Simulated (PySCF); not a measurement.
# How long does PBE0 take for C16H36OP?

C16H36OP (SMILES CCCC[P+](CCCC)(CCCC)CCOCC) has 54 atoms, and is taken here with a charge of +1 and with spin multiplicity 1. An NMR calculation at the PBE0/pcSseg-2 level (1159 basis functions) needed 2.6 min in PySCF, on 4 threads of an Intel Xeon Platinum 8488C (Sapphire Rapids). Every run below took under five minutes.

Neighbour distances: C–P 1.81 to 1.82 Å, C–O 1.40 to 1.42 Å, C–C 1.51 to 1.53 Å, C–H 1.10 to 1.11 Å. NMR calculations, computed with PySCF 2.14.0 (with in-house routines). Settings: pcSseg-2 (1159 functions); density fitting. Hardware for each run: 4 threads of an Intel Xeon Platinum 8488C (Sapphire Rapids).

| Method | Mean C shielding (ppm) | Mean H shielding (ppm) | HOMO–LUMO gap (eV) | Wall time |
| --- | --- | --- | --- | --- |
| KT3 | 152.7 | 29.55 | 5.91 | 84 s |
| PBE0 | 156.6 | 29.50 | 8.18 | 2.6 min |

No ratio is drawn from the two times, since the runs differ in settings.

Times are wall-clock times, each measured once on a shared host, where other jobs can slow it. The results hold for the settings shown, and need not be converged.
